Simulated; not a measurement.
# C2H5In: results and run times by method

C2H5In has 8 atoms, and is taken here with a charge of −1 and with spin multiplicity 2. A run at the r²SCAN-D4/def2-SVPD level (112 basis functions) took 8.4 s, on 2 threads of an Intel Xeon at 2.5 GHz (Skylake/Cascade Lake). Every run below took under a minute.

Neighbour distances: In–C 2.64 to 2.65 Å, C–C 1.44 Å, C–H 1.08 to 1.09 Å. No bond of normal length joins C2H4In and H, which come within 2.34 Å. Single points, run with an electronic-structure code. Settings: unrestricted. Each run used 2 threads of an Intel Xeon at 2.5 GHz (Skylake/Cascade Lake).
- r²SCAN-D4 (def2-SVPD, 112 functions; no search from other starts; core potential): 8.4 s; energy −269.25298 hartree
- HF (STO-3G, 42 functions): 12 s; energy −5760.23192 hartree

No ratio is drawn from the two times, since the runs differ in settings.

The r²SCAN-D4/def2-SVPD run was launched with `dft run input.yaml --threads 2 --pin off --max-ram 4350MiB --events-out events.jsonl --progress --plain --runs-dir runs`.

Times are wall-clock times, each measured once on a host shared with other jobs, which makes it rough. The times of the program are those of a development build of December 2026. Unless noted, its times include a search for a lower state from other starts. The results hold for the settings shown, and need not be converged.
